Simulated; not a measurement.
# What PBE and CCSD(T) cost for CH3AlClSi

CH3AlClSi (SMILES Cl[CH]1[AlH][SiH+]1) has 7 atoms, and is taken here with a charge of +1 and with spin multiplicity 1. A run at the CCSD(T)/def2-TZVPP level (199 basis functions) needed 36 s, on 2 threads of an Arm Neoverse V2. Every run below took under a minute.

Neighbour distances include: Al–Si 2.32 Å, C–Cl 1.69 Å, Si–C 1.79 Å, Al–C 2.21 Å. Single points, computed with an electronic-structure code. Settings: def2-TZVPP (199 functions). Each run used 2 threads of an Arm Neoverse V2.

| Method | Energy (hartree) | Correlation energy (hartree) | HOMO–LUMO gap (eV) | Wall time | Notes |
| --- | --- | --- | --- | --- | --- |
| PBE-D4 | −1031.21352 | – | – | 2.2 s |  |
| r²SCAN-D4 | −1031.61897 | – | – | 4.4 s |  |
| B3LYP-D4 | −1031.79222 | – | – | 2.8 s |  |
| PBE0-D4 | −1031.29514 | – | 4.24 | 3.1 s |  |
| ωB97M-V | −1031.64383 | – | – | 9.5 s |  |
| CCSD(T) | −1030.26192 | −0.59866 | – | 36 s | 16 frozen orbitals |

At the same numerical settings on the same kind of machine, r²SCAN-D4 took about 2.0 times as long as PBE-D4, ωB97M-V about 4.3 times and CCSD(T) about 16 times.

The CCSD(T) run was launched with `dft run in.yaml --threads 2 --pin off --events-out ev --progress --plain --max-ram 4352MiB`.

Each time is the wall time of a single run on a host shared with other jobs, which makes it rough. The program was a development build of December 2026, and later builds may differ in speed. Unless noted, its times include a search for a lower state from other starts. Results belong to these settings; their convergence is not shown here.
